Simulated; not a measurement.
# How long does CCSD(T) take for CH3F3SZr?

CH3F3SZr has 9 atoms, and is taken here as neutral and with spin multiplicity 1. A run at the CCSD(T)/def2-TZVPP level (264 basis functions) needed 8.4 min, on 4 threads of an Arm Neoverse V2. Every run below took under ten minutes.

Neighbour distances include: Zr–S 2.41 Å, Zr–F 1.89 to 1.90 Å, Zr–C 3.00 Å, C–S 1.83 Å. Single points, run with an electronic-structure code. Settings: core potential. Each one ran with 4 threads of an Arm Neoverse V2.

| Method | Basis | Energy (hartree) | Correlation energy (hartree) | HOMO–LUMO gap (eV) | Dipole (D) | Wall time | Notes |
| --- | --- | --- | --- | --- | --- | --- | --- |
| LDA | def2-TZVPP (264 functions) | −781.41550 | – | 3.81 | – | 1.6 s |  |
| revPBE-D4 | def2-TZVPP (264 functions) | −785.03848 | – | 3.98 | – | 2.7 s |  |
| B97M-V | def2-TZVPP (264 functions) | −784.96968 | – | 4.46 | – | 14 s |  |
| r²SCAN-D4 | def2-TZVPP (264 functions) | −785.02412 | – | 4.38 | 1.77 | 7.5 s | also forces |
| HSE06-D4 | def2-TZVPP (264 functions) | −784.66030 | – | 5.23 | – | 4.4 s |  |
| PBE0-D4 | def2-TZVPP (264 functions) | −784.68357 | – | 6.01 | – | 4.0 s |  |
| ωB97X-V | def2-TZVPP (264 functions) | −784.95962 | – | 10.53 | – | 11 s |  |
| B2PLYP | def2-TZVPP (264 functions) | −784.76270 | – | – | – | 7.5 s | 9 frozen orbitals |
| MP2 | def2-QZVPP (469 functions) | −784.10156 | −1.60598 | – | – | 21 s | 9 frozen orbitals |
| RPA@PBE | def2-TZVPP (264 functions) | −784.58434 | −2.22325 | – | – | 7.5 s | 9 frozen orbitals |
| CCSD(T) | def2-TZVPP (264 functions) | −783.99141 | −1.52745 | – | – | 8.4 min | 9 frozen orbitals |

On like hardware and at like settings, B2PLYP/def2-TZVPP took about 4.7 times as long as LDA/def2-TZVPP, RPA@PBE/def2-TZVPP about 4.7 times and CCSD(T)/def2-TZVPP about 310 times. No ratio to LDA/def2-TZVPP is drawn for r²SCAN-D4/def2-TZVPP or MP2/def2-QZVPP, since the runs differ in settings.

The CCSD(T)/def2-TZVPP run was launched with `dft run in.yaml --threads 4 --pin off --events-out ev --progress --plain --max-ram 11315MiB`.

Times are wall-clock times, each measured once on a shared host, where other jobs can slow it. The program was a development build of December 2026, and later builds may differ in speed. Unless noted, its times include a search for a lower state from other starts. Results belong to these settings; their convergence is not shown here.
